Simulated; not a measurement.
# C7H15GeNO at 3 levels of theory: results, times and hardware

C7H15GeNO has 25 atoms, and is taken here as neutral and with spin multiplicity 3, which need not be its ground state. A run at the PBE0-D4/def2-TZVP level (417 basis functions) finished in 1.7 min, on 4 threads of an Arm Neoverse V2. Every run below took under five minutes.

Neighbour distances include: Ge–N 1.87 Å, Ge–C 1.97 Å, C–O 1.19 Å, C–N 1.21 Å. Single points, run with an electronic-structure code. Settings: def2-TZVP (417 functions); unrestricted; no search from other starts. Each run used 4 threads of an Arm Neoverse V2.

| Method | Energy (hartree) | Wall time | Notes |
| --- | --- | --- | --- |
| PBE-D4 | −2481.92264 | 53 s | started from an earlier run |
| r²SCAN-D4 | −2482.49778 | 90 s | started from an earlier run |
| PBE0-D4 | −2482.00580 | 1.7 min |  |

No ratio to PBE-D4 is drawn for r²SCAN-D4 or PBE0-D4, because of different settings or a start from an earlier run.

The PBE0-D4 run was launched with `dft run in.yaml --threads 4 --pin off --events-out ev --progress --plain --max-ram 6963MiB`.

Each time is the wall time of a single run on a host shared with other jobs, which makes it rough. The times of the program are those of a development build of December 2026. The results hold for the settings shown, and need not be converged.
